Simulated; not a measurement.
# In3As3 at 3 levels of theory: results, times and hardware

In3As3 has 6 atoms, and is taken here as neutral and with spin multiplicity 3, which need not be its ground state. A run at the PBE0-D4/def2-SVP level (174 basis functions) took 19 s, on 4 threads of an Arm Neoverse V2. Every run below took under a minute.

Neighbour distances: In–In 3.14 Å, In–As 2.74 to 3.04 Å, As–As 2.46 to 2.51 Å. Single points, computed with an electronic-structure code. Settings: def2-SVP (174 functions); unrestricted; no search from other starts; core potential. Hardware for each run: 4 threads of an Arm Neoverse V2.

| Method | Energy (hartree) | Wall time | Notes |
| --- | --- | --- | --- |
| PBE-D4 | −7276.39070 | 9.0 s | started from an earlier run |
| r²SCAN-D4 | −7277.55842 | 19 s | started from an earlier run |
| PBE0-D4 | −7276.55712 | 19 s |  |

No ratio to PBE-D4 is drawn for r²SCAN-D4 or PBE0-D4, because of different settings or a start from an earlier run.

The PBE0-D4 run was launched with `dft run in.yaml --threads 4 --pin off --events-out ev --progress --plain --max-ram 4787MiB`.

Times are wall-clock times, each measured once on a host shared with other jobs, which makes it rough. The program was a development build of December 2026, and later builds may differ in speed. The results hold for the settings shown, and need not be converged.
